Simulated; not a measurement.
# How long does CCSD(T) take for Si2H4O?

Si2H4O (SMILES O1[SiH2][SiH2]1) has 7 atoms, and is taken here as neutral and with spin multiplicity 1. A run at the CCSD(T)/def2-TZVPP level (171 basis functions) took 21 s, on 2 threads of an Arm Neoverse V2. Every run below took under a minute.

Neighbour distances: Si–Si 2.19 Å, Si–O 1.70 Å, Si–H 1.48 Å. Single points, computed with an electronic-structure code. Settings: def2-TZVPP (171 functions). Hardware for each run: 2 threads of an Arm Neoverse V2.
- PBE-D4: 1.6 s; energy −656.30108 hartree
- r²SCAN-D4: 3.3 s; energy −656.59205 hartree
- B3LYP-D4: 2.8 s; energy −656.73333 hartree
- PBE0-D4: 2.1 s; energy −656.35632 hartree, HOMO–LUMO gap 6.09 eV
- ωB97M-V: 7.0 s; energy −656.60889 hartree
- CCSD(T) (11 frozen orbitals): 21 s; energy −655.65592 hartree, correlation energy −0.52967 hartree

On like hardware and at like settings, r²SCAN-D4 took about 2.0 times as long as PBE-D4, ωB97M-V about 4.4 times and CCSD(T) about 13 times.

The CCSD(T) run was launched with `dft run in.yaml --threads 2 --pin off --events-out ev --progress --plain --max-ram 4352MiB`.

Times are wall-clock times, each measured once on a host shared with other jobs, which makes it rough. The program was a development build of December 2026, and later builds may differ in speed. Unless noted, its times include a search for a lower state from other starts. The results hold for the settings shown, and need not be converged.
